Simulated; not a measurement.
# C6H12O2: results and run times by method

C6H12O2 (SMILES OCC1CCCCO1) has 20 atoms, and is taken here as neutral and with spin multiplicity 1. A geometry optimisation at the PBE0-D4/def2-TZVP level (320 basis functions) took 2.7 min, on 4 threads of an Intel Xeon at 2.5 GHz (Skylake/Cascade Lake). Every run below took under five minutes.

Neighbour distances at the start: C–O 1.41 to 1.43 Å, C–C 1.53 Å, O–H 0.98 Å, C–H 1.11 to 1.12 Å. Geometry optimisations, computed with an electronic-structure code. Hardware for each run: 4 threads of an Intel Xeon at 2.5 GHz (Skylake/Cascade Lake).

| Method | Basis | Energy (hartree) | Dipole (D) | Wall time |
| --- | --- | --- | --- | --- |
| PBE-D4 | def2-SVP (172 functions) | −385.55280 | 2.27 | 34 s |
| HF | 6-31G* (144 functions) | −383.90785 | 2.59 | 1.9 min |
| PBE0-D4 | def2-TZVP (320 functions) | −386.02120 | 2.38 | 2.7 min |

No ratio to PBE-D4/def2-SVP is drawn for PBE0-D4/def2-TZVP, since the runs differ in settings.

The PBE0-D4/def2-TZVP run was launched with `dft run input.yaml --threads 4 --pin off --max-ram 10240MiB --backend cpu --events-out ev --progress --plain --runs-dir out`.

Each time is the wall time of a single run on a host shared with other jobs, which makes it rough. The program was a development build of December 2026, and later builds may differ in speed. Unless noted, its times include a search for a lower state from other starts. Results belong to these settings; their convergence is not shown here.
